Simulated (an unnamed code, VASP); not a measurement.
Li63O31F: results and run times by method

The system is a supercell of composition Li63O31F. A relaxation of the atoms at the r²SCAN level (95 atoms, 1×1×1 k mesh) took 49 s in the unnamed code, on 4 threads of an Intel Xeon Platinum 8488C (Sapphire Rapids).

Starting cell: 95 atoms, edges of 9.145 Å, angles of 90°, 8.05 Å³ per atom. Relaxation of the atoms, run with the unnamed code. Settings: plane waves to 500 eV with PAW; a 1×1×1 k mesh; no spin polarisation. r²SCAN took 49 s on 4 threads of an Intel Xeon Platinum 8488C (Sapphire Rapids). Result: gap 5.45 eV.

Another structure of this composition: 95 atoms, edges of 9.252 Å, angles of 90°, 8.34 Å³ per atom. Single point with forces and stress, run with VASP 6.6.1. Settings: plane waves to 650 eV with PAW (F, Li_sv, O); a 1×1×1 k mesh; no spin polarisation; PBE. Result: gap 4.71 eV, pressure −0.1 GPa, largest force 0.026 eV/Å.

The r²SCAN run was launched with:
    dft run input.yaml --threads 4 --pin off --max-ram 14336MiB --backend cpu --events-out ev --progress --plain --runs-dir out

Times are wall-clock times, each measured once on a host shared with other jobs, which makes it rough. The unnamed code was a development build of December 2026, and later builds may differ in speed. Gaps lie between the cell's highest filled and lowest empty level on the k mesh. The results hold for the settings shown, and need not be converged.
